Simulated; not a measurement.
# CHFGe: results and run times by method

CHFGe has 4 atoms, and is taken here with a charge of +1 and with spin multiplicity 4, which need not be its ground state. A run at the CCSDT(Q)/cc-pVDZ level (60 basis functions) needed 12 s, on one NVIDIA H100 GPU and 2 threads of an AMD EPYC 7R13 (Zen 3). Every run below took under a minute.

Neighbour distances: Ge–C 1.95 Å, C–F 1.30 Å, Ge–H 1.58 Å. Single points, computed with an electronic-structure code. Settings: cc-pVDZ (60 functions); unrestricted.

| Method | Energy (hartree) | Correlation energy (hartree) | Wall time | Hardware | Notes |
| --- | --- | --- | --- | --- | --- |
| PBE | −2214.56129 | – | 1.2 s | 1 thread, AMD EPYC 7R13 (Zen 3) |  |
| r²SCAN | −2214.94178 | – | 2.8 s | 1 thread, AMD EPYC 7R13 (Zen 3) |  |
| HF | −2212.76966 | – | 1.5 s | 1 thread, AMD EPYC 7R13 (Zen 3) |  |
| B3LYP | −2215.05553 | – | 1.8 s | 1 thread, AMD EPYC 7R13 (Zen 3) |  |
| PBE0 | −2214.60882 | – | 1.9 s | 1 thread, AMD EPYC 7R13 (Zen 3) |  |
| ωB97M-V | −2214.85443 | – | 7.5 s | 1 thread, AMD EPYC 7R13 (Zen 3) |  |
| B2PLYP | −2214.48157 | – | 2.3 s | 1 thread, AMD EPYC 7R13 (Zen 3) | 16 frozen orbitals |
| RPA@PBE | −2213.29515 | −0.57464 | 2.0 s | 1 thread, AMD EPYC 7R13 (Zen 3) | 16 frozen orbitals |
| CCSD(T) | −2213.14182 | −0.37216 | 6.5 s | 1 thread, AMD EPYC 7R13 (Zen 3) | 16 frozen orbitals |
| CCSDT(Q) | −2213.14440 | −0.37474 | 12 s | 1 × NVIDIA H100 + 2 threads, AMD EPYC 7R13 (Zen 3) | 16 frozen orbitals |

No ratio to PBE is drawn for the higher levels, because of different hardware or searches for a lower state. CCSDT(Q) lies 2.58 millihartree below CCSD(T).

The CCSDT(Q) run was launched with `dft run in.yaml --threads 2 --pin off --events-out ev --progress --plain --max-ram 15360MiB --backend cuda --devices 0, --max-vram 18GiB`.

Each time is the wall time of a single run on a shared host, where other jobs can slow it. Other jobs may have used the GPU too. The times of the program are those of a development build of December 2026. Unless noted, its times include a search for a lower state from other starts. Results belong to these settings; their convergence is not shown here.
